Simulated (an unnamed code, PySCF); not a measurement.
How long does CCSD(T) take for VNH3O2Cl?

VNH3O2Cl (SMILES [NH2][V](=[O])([OH])[Cl]) has 8 atoms, and is taken here as neutral and with spin multiplicity 1. A run at the CCSD(T)/def2-TZVPP level (241 basis functions) needed 2.4 min in the unnamed code, on 4 threads of an Intel Xeon Platinum 8488C (Sapphire Rapids). Every run below took under five minutes.

Neighbour distances include: V–Cl 2.17 Å, V–O 1.55 to 1.77 Å, V–N 1.81 Å, O–H 0.96 Å. Single points, computed with the unnamed code. Hardware for each run: 4 threads of an Intel Xeon Platinum 8488C (Sapphire Rapids).

Method      Basis                       Energy (hartree)  Correlation energy (hartree)  HOMO–LUMO gap (eV)  Dipole (D)  Wall time  Notes
LDA         def2-TZVPP (241 functions)  −1606.40216       –                             3.33                –           1.3 s
revPBE-D4   def2-TZVPP (241 functions)  −1611.30177       –                             3.39                –           2.2 s
B97M-V      def2-TZVPP (241 functions)  −1611.09795       –                             3.73                –           6.0 s
r²SCAN-D4   def2-TZVPP (241 functions)  −1611.36565       –                             3.68                4.18        3.8 s      also forces
HSE06-D4    def2-TZVPP (241 functions)  −1610.87856       –                             4.82                –           3.1 s
PBE0-D4     def2-TZVPP (241 functions)  −1610.90344       –                             5.60                –           2.8 s
r²SCAN0-D4  def2-TZVPP (241 functions)  −1611.24667       –                             5.84                –           4.6 s
PBE-QIDH    def2-TZVPP (241 functions)  −1610.68410       –                             –                   –           6.0 s      13 frozen orbitals
MP2         def2-QZVPP (424 functions)  −1610.13695       −1.66434                      –                   –           18 s       13 frozen orbitals
RPA@PBE     def2-TZVPP (241 functions)  −1610.55283       −2.23546                      –                   –           7.0 s      13 frozen orbitals
CCSD(T)     def2-TZVPP (241 functions)  −1610.00492       −1.57194                      –                   –           2.4 min    13 frozen orbitals

On like hardware and at like settings, PBE-QIDH/def2-TZVPP took about 4.6 times as long as LDA/def2-TZVPP, RPA@PBE/def2-TZVPP about 5.4 times and CCSD(T)/def2-TZVPP about 110 times. No ratio to LDA/def2-TZVPP is drawn for r²SCAN-D4/def2-TZVPP or MP2/def2-QZVPP, since the runs differ in settings.

The geometry is the same as above. Single points, computed with PySCF 2.14.0.

Method  Basis                     Energy (hartree)  Correlation energy (hartree)  HOMO–LUMO gap (eV)  Dipole (D)  Notes
HF      def2-SVP (106 functions)  −1607.86428       –                             12.67               4.52        also forces
PBE0    def2-SVP (106 functions)  −1610.35360       –                             5.49                4.38        also forces
MP2     6-31G* (100 functions)    −1609.37173       −1.17195                      –                   –           13 frozen orbitals

The CCSD(T)/def2-TZVPP run was launched with:
    dft run in.yaml --threads 4 --pin off --events-out ev --progress --plain --max-ram 10444MiB

Times are wall-clock times, each measured once on a shared host, where other jobs can slow it. The times of the unnamed code are those of a development build of December 2026. Unless noted, its times include a search for a lower state from other starts. The results hold for the settings shown, and need not be converged.
